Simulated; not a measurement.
# C2H4AlN at 2 levels of theory: results, times and hardware

C2H4AlN has 8 atoms, and is taken here as neutral and with spin multiplicity 1. A run at the r²SCAN-D4/def2-SVP level (80 basis functions) finished in 1.1 s, on 2 threads of an Arm Neoverse V2. Every run below took under ten seconds.

Neighbour distances include: Al–C 2.02 to 2.40 Å, C–N 1.15 Å, C–C 1.44 Å, Al–H 1.54 Å. Single points, computed with an electronic-structure code. Each one ran with 2 threads of an Arm Neoverse V2.

| Method | Basis | Energy (hartree) | Wall time | Notes |
| --- | --- | --- | --- | --- |
| r²SCAN-D4 | def2-SVP (80 functions) | −375.47704 | 1.1 s | no search from other starts |
| HF | STO-3G (28 functions) | −369.86223 | 0.08 s |  |

No ratio is drawn from the two times, since the runs differ in settings.

The r²SCAN-D4/def2-SVP run was launched with `dft run input.yaml --threads 2 --pin off --max-ram 4350MiB --events-out events.jsonl --progress --plain --runs-dir runs`.

Times are wall-clock times, each measured once on a shared host, where other jobs can slow it. The program was a development build of December 2026, and later builds may differ in speed. Unless noted, its times include a search for a lower state from other starts. The results hold for the settings shown, and need not be converged.
